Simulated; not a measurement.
Timings for Sr31TaO32: PBEsol and HSE06

The system is a supercell of composition Sr31TaO32 with a charge of −1 per cell. A run at the HSE06 level (64 atoms, 1×1×1 shifted k mesh) took 49 s, on one NVIDIA GB300 GPU and 8 threads of an Arm Neoverse V2.

Cell: 64 atoms, edges of 10.245 Å, angles of 90°, 16.80 Å³ per atom. Single point with forces, populations and analysis of states, run with an electronic-structure code. Settings: plane waves to 420 eV with PAW; a 1×1×1 shifted k mesh; no spin polarisation; symmetry off. HSE06 took 49 s on one NVIDIA GB300 GPU and 8 threads of an Arm Neoverse V2. Result: gap 0.28 eV, largest force 0.391 eV/Å.

At one k point in this cell, the results of HSE06 may be off.

Starting cell: 64 atoms, edges of 10.245 Å, angles of 90°, 16.80 Å³ per atom. Its atoms' positions may differ from those above. Relaxation of the atoms, computed with an electronic-structure code. Further output: populations. Settings: plane waves to 420 eV with PAW; a 1×1×1 shifted k mesh; no spin polarisation; symmetry off. PBEsol took 12 s on one NVIDIA GB300 GPU and 8 threads of an Arm Neoverse V2. Result: gap 0.01 eV.

The HSE06 run was launched with:
    dft run in.yaml --threads 8 --pin off --max-ram 118750MiB --runs-dir r --events-out ev --progress --plain --backend cuda --devices 0,

Each time is the wall time of a single run on a host shared with other jobs, which makes it rough. Other jobs may have used the GPU too. The program was a development build of December 2026, and later builds may differ in speed. Gaps lie between the cell's highest filled and lowest empty level on the k mesh. The results hold for the settings shown, and need not be converged.
